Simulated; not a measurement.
# C3H8LiSi at 2 levels of theory: results, times and hardware

C3H8LiSi has 13 atoms, and is taken here with a charge of +1 and with spin multiplicity 1. A run at the r²SCAN-D4/def2-SVP level (109 basis functions) took 4.2 s, on 2 threads of an Arm Neoverse N1. Every run below took under ten seconds.

Neighbour distances include: Si–C 1.91 Å, C–C 1.34 to 1.49 Å, Li–C 2.24 to 2.36 Å, Si–H 1.46 to 1.47 Å. Single points, run with an electronic-structure code. Hardware for each run: 2 threads of an Arm Neoverse N1.

| Method | Basis | Energy (hartree) | Wall time | Notes |
| --- | --- | --- | --- | --- |
| r²SCAN-D4 | def2-SVP (109 functions) | −415.62345 | 4.2 s | no search from other starts |
| HF | STO-3G (37 functions) | −409.65315 | 0.30 s |  |

No cost ratio is given, since the runs differ in settings.

The r²SCAN-D4/def2-SVP run was launched with `dft run input.yaml --threads 2 --pin off --max-ram 4350MiB --events-out events.jsonl --progress --plain --runs-dir runs`.

Each time is the wall time of a single run on a host shared with other jobs, which makes it rough. The program was a development build of December 2026, and later builds may differ in speed. Unless noted, its times include a search for a lower state from other starts. Results belong to these settings; their convergence is not shown here.
